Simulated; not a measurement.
# How long does PBE0 take for C50H32N10?

C50H32N10 (SMILES c1ccc(-c2ccc(-c3ccc(-c4ccc(-c5ccc(-c6ccc(-c7ccc(-c8ccc(-c9ccc(-c%10cccnc%10)nc9)nc8)nc7)nc6)nc5)nc4)nc3)nc2)nc1) has 92 atoms, and is taken here as neutral and with spin multiplicity 3, which need not be its ground state. A run at the PBE0-D4/def2-TZVP level (2052 basis functions) needed 76 s, on one NVIDIA H100 GPU and 11 threads of an AMD EPYC 7R13 (Zen 3). Every run below took under five minutes.

Neighbour distances: C–N 1.33 to 1.35 Å, C–C 1.39 to 1.48 Å, C–H 1.10 to 1.11 Å. Single points, run with an electronic-structure code. Settings: def2-TZVP (2052 functions); unrestricted; no search from other starts; density fitting. Each one ran with one NVIDIA H100 GPU and 11 threads of an AMD EPYC 7R13 (Zen 3).

| Method | Energy (hartree) | Wall time | Notes |
| --- | --- | --- | --- |
| PBE-D4 | −2470.04666 | 31 s | started from an earlier run |
| PBE0-D4 | −2470.13389 | 76 s |  |

No ratio is drawn from the two times, since the runs differ in settings.

The PBE0-D4 run was launched with `dft run in.yaml --threads 11 --pin off --events-out ev --progress --plain --max-ram 174080MiB --backend cuda --devices 0, --max-vram 75GiB`.

Times are wall-clock times, each measured once on a host shared with other jobs, which makes it rough. The program was a development build of December 2026, and later builds may differ in speed. Results belong to these settings; their convergence is not shown here.
